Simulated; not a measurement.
# C2HF2N: results and run times by method

C2HF2N (SMILES N=C=C(F)F) has 6 atoms, and is taken here as neutral and with spin multiplicity 1. A run at the CCSD(T)/def2-SVP level (75 basis functions) needed 2.4 s, on 2 threads of an Arm Neoverse V2. Every run below took under ten seconds.

Neighbour distances: C–F 1.32 Å, C–N 1.23 Å, C–C 1.32 Å, N–H 1.03 Å. Single points, run with an electronic-structure code. Each one ran with 2 threads of an Arm Neoverse V2.

| Method | Basis | Energy (hartree) | Correlation energy (hartree) | Wall time | Notes |
| --- | --- | --- | --- | --- | --- |
| MP2 | def2-TZVPP (169 functions) | −330.67755 | −0.99083 | 1.9 s | 5 frozen orbitals |
| CCSD(T) | def2-SVP (75 functions) | −330.10092 | −0.81960 | 2.4 s | 5 frozen orbitals |

No ratio is drawn from the two times, since the runs differ in settings.

Another geometry was used too. Neighbour distances: C–F 1.34 Å, C–N 1.21 Å, C–C 1.31 Å, N–H 1.02 Å. Single point, computed with an electronic-structure code. Settings: def2-SVP (75 functions); no search from other starts. r²SCAN-D4 took 0.93 s on 2 threads of an Arm Neoverse V2. Result: energy −330.74525 hartree, HOMO–LUMO gap 3.10 eV.

The CCSD(T)/def2-SVP run was launched with `dft run input.yaml --threads 2 --pin off --max-ram 5220MiB --events-out events.jsonl --progress --plain --runs-dir runs`.

Each time is the wall time of a single run on a shared host, where other jobs can slow it. The program was a development build of December 2026, and later builds may differ in speed. Unless noted, its times include a search for a lower state from other starts. Results belong to these settings; their convergence is not shown here.
